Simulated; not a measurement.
# The cost of calculations on C10H8O2Ru

C10H8O2Ru has 21 atoms, and is taken here with a charge of +1 and with spin multiplicity 2. A run at the PBE0-D4/def2-TZVP level (460 basis functions) took 94 s, on 4 threads of an Arm Neoverse V1.

Neighbour distances: Ru–C 1.86 to 2.29 Å, C–O 1.16 Å, C–C 1.23 to 1.50 Å, C–H 1.08 to 1.11 Å. Single points, computed with an electronic-structure code. Settings: def2-TZVP (460 functions); unrestricted; no search from other starts; core potential. Hardware for each run: 4 threads of an Arm Neoverse V1.

| Method | Energy (hartree) | Wall time | Notes |
| --- | --- | --- | --- |
| PBE-D4 | −630.61932 | 29 s | started from an earlier run |
| r²SCAN-D4 | −630.96299 | 54 s | started from an earlier run |
| PBE0-D4 | −630.56826 | 94 s |  |

No ratio to PBE-D4 is drawn for r²SCAN-D4 or PBE0-D4, because of different settings or a start from an earlier run.

The PBE0-D4 run was launched with `dft run in.yaml --threads 4 --pin off --events-out ev --progress --plain --max-ram 6963MiB`.

Times are wall-clock times, each measured once on a host shared with other jobs, which makes it rough. The program was a development build of December 2026, and later builds may differ in speed. The results hold for the settings shown, and need not be converged.
